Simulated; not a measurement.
# The cost of calculations on HTeO

HTeO (SMILES [O][TeH]) has 3 atoms, and is taken here as neutral and with spin multiplicity 2. A run at the PBE0-D4/def2-TZVPP level (95 basis functions) took 1.0 s, on 2 threads of an Intel Xeon 6975P-C (Granite Rapids).

Neighbour distances: Te–O 1.82 Å, Te–H 1.71 Å. The geometry need not be a minimum. Single points with forces, computed with an electronic-structure code. Settings: def2-TZVPP (95 functions); unrestricted; core potential. Each run used 2 threads of an Intel Xeon 6975P-C (Granite Rapids).
- PBE-D4: 1.2 s; energy −343.74458 hartree, dipole 3.16 D
- r²SCAN-D4: 1.4 s; energy −343.89132 hartree, dipole 3.19 D
- PBE0-D4: 1.0 s; energy −343.74904 hartree, dipole 3.26 D
- ωB97M-V: 3.1 s; energy −343.76250 hartree, dipole 3.42 D

No ratio to PBE-D4 is drawn for r²SCAN-D4, PBE0-D4 or ωB97M-V, because of searches for a lower state.

The PBE0-D4 run was launched with `dft run in.yaml --threads 2 --pin off --events-out ev --progress --plain --max-ram 3481MiB`.

Times are wall-clock times, each measured once on a host shared with other jobs, which makes it rough. The times of the program are those of a development build of December 2026. Unless noted, its times include a search for a lower state from other starts. Results belong to these settings; their convergence is not shown here.
